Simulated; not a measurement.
# What PBE and r²SCAN cost for Co2Sn

The system is a crystal of composition Co2Sn. A relaxation of cell and atoms at the r²SCAN level (6 atoms, 6×6×4 k mesh) needed 5.6 min, on 1 thread of an AMD EPYC 7R43 (Zen 3).

Starting cell: 6 atoms, space group P6_3/mmc, edges of 4.109, 4.109 and 5.180 Å, angles of 90°, 90° and 120°, 12.62 Å³ per atom. Relaxations of cell and atoms, computed with an electronic-structure code. Further output: populations. Settings: spin-polarised.

| Method | Basis | k mesh | Relaxed volume (Å³/atom) | Gap (eV) | Net moment (μB) | Wall time | Hardware |
| --- | --- | --- | --- | --- | --- | --- | --- |
| PBE | PAW, 420 eV | 12×12×8 | 13.91 | none | 2.99 | 12 min | 1 thread, Arm Neoverse V1 |
| PBEsol | PAW, 420 eV | 12×12×8 | 13.23 | none | 2.36 | 9.3 min | 1 thread, Arm Neoverse V1 |
| r²SCAN | PAW, 500 eV | 6×6×4 | 13.74 | none | 4.65 | 5.6 min | 1 thread, AMD EPYC 7R43 (Zen 3) |

No ratio to PBE is drawn for r²SCAN, since the runs differ in hardware and settings.

The r²SCAN run was launched with `dft run input.yaml --threads 1 --pin off --max-ram 2560MiB --backend cpu --events-out ev --progress --plain --runs-dir out`.

Times are wall-clock times, each measured once on a host shared with other jobs, which makes it rough. The program was a development build of December 2026, and later builds may differ in speed. With spin, its times can include a search for a lower state. Some runs may not have reached the lowest state. Results belong to these settings; their convergence is not shown here.
